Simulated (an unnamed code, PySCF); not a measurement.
The cost of calculations on C6H5FS

C6H5FS (SMILES Fc1ccc(S)cc1) has 13 atoms, and is taken here as neutral and with spin multiplicity 1. A run at the CCSD(T)/def2-SVP level (141 basis functions) took 26 s in the unnamed code, on 4 threads of an Arm Neoverse V1.

Neighbour distances include: C–S 1.77 Å, C–F 1.34 Å, C–C 1.39 to 1.41 Å, S–H 1.35 Å. Single points, computed with the unnamed code. Each one ran with 4 threads of an Arm Neoverse V1.

Method   Basis                       Energy (hartree)  Correlation energy (hartree)  Wall time  Notes
MP2      def2-TZVPP (329 functions)  −728.57890        −1.36216                      9.6 s      12 frozen orbitals
CCSD(T)  def2-SVP (141 functions)    −727.88270        −1.18043                      26 s       12 frozen orbitals

No cost ratio is given, since the runs differ in settings.

Another geometry was used too. Neighbour distances include: C–S 1.77 Å, C–F 1.35 Å, C–C 1.38 to 1.39 Å, S–H 1.33 Å. TDDFT calculation with polarisability, computed with PySCF 2.14.0 (with in-house routines). Settings: def2-SVPD (210 functions); density fitting; PBE0 (6 singlets and 2 triplets). Result: lowest singlet excitation 4.65 eV, HOMO–LUMO gap 5.65 eV.

Neighbour distances include: C–S 1.77 Å, C–F 1.35 Å, C–C 1.38 to 1.39 Å, S–H 1.33 Å. Single point, computed with the unnamed code. Settings: def2-SVP (141 functions); no search from other starts. r²SCAN-D4 took 1.9 s on 4 threads of an Arm Neoverse V1. Result: energy −729.10447 hartree.

The CCSD(T)/def2-SVP run was launched with:
    dft run input.yaml --threads 4 --pin off --max-ram 7830MiB --events-out events.jsonl --progress --plain --runs-dir runs

Times are wall-clock times, each measured once on a shared host, where other jobs can slow it. The unnamed code was a development build of December 2026, and later builds may differ in speed. Unless noted, its times include a search for a lower state from other starts. The results hold for the settings shown, and need not be converged.
